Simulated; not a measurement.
What HF and r²SCAN cost for C3HCaF

C3HCaF has 6 atoms, and is taken here as neutral and with spin multiplicity 3, which need not be its ground state. A run at the r²SCAN-D4/def2-SVP level (85 basis functions) took 2.6 s, on 1 thread of an Intel Xeon 6975P-C (Granite Rapids). Every run below took under ten seconds.

Neighbour distances: Ca–F 1.87 Å, Ca–C 2.24 to 3.09 Å, C–C 1.25 to 1.30 Å, C–H 1.05 Å. Single points, computed with an electronic-structure code. Settings: unrestricted. Hardware for each run: 1 thread of an Intel Xeon 6975P-C (Granite Rapids).

Method     Basis                    Energy (hartree)  Wall time  Notes
r²SCAN-D4  def2-SVP (85 functions)  −891.86965        2.6 s      no search from other starts
HF         STO-3G (34 functions)    −880.52002        1.1 s

No cost ratio is given, since the runs differ in settings. ⟨S²⟩ of the unrestricted determinant reaches 3.14, against 2.00 for a pure spin state.

The r²SCAN-D4/def2-SVP run was launched with:
    dft run input.yaml --threads 1 --pin off --max-ram 2610MiB --events-out events.jsonl --progress --plain --runs-dir runs

Each time is the wall time of a single run on a shared host, where other jobs can slow it. The times of the program are those of a development build of December 2026. Unless noted, its times include a search for a lower state from other starts. The results hold for the settings shown, and need not be converged.
